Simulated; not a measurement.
# What PBE and PBE0 cost for C2H8OSn

C2H8OSn has 12 atoms, and is taken here with a charge of +1 and with spin multiplicity 2. A run at the PBE0-D4/def2-TZVP level (191 basis functions) finished in 5.0 s, on 4 threads of an Intel Xeon at 2.7 GHz, building on an earlier run.

Neighbour distances include: Sn–O 2.00 Å, C–O 1.41 Å, C–C 1.52 Å, Sn–H 1.71 to 1.72 Å. Single points, run with an electronic-structure code. Settings: def2-TZVP (191 functions); unrestricted; no search from other starts; core potential; started from an earlier run. Each run used 4 threads of an Intel Xeon at 2.7 GHz.
- PBE-D4: 2.7 s; energy −370.05527 hartree
- r²SCAN-D4: 4.5 s; energy −370.24154 hartree
- PBE0-D4: 5.0 s; energy −370.07198 hartree

No ratio to PBE-D4 is drawn for r²SCAN-D4 or PBE0-D4, because of a start from an earlier run.

The PBE0-D4 run was launched with `dft run in.yaml --threads 4 --pin off --events-out ev --progress --plain --max-ram 3916MiB`.

Times are wall-clock times, each measured once on a host shared with other jobs, which makes it rough. The program was a development build of December 2026, and later builds may differ in speed. The results hold for the settings shown, and need not be converged.
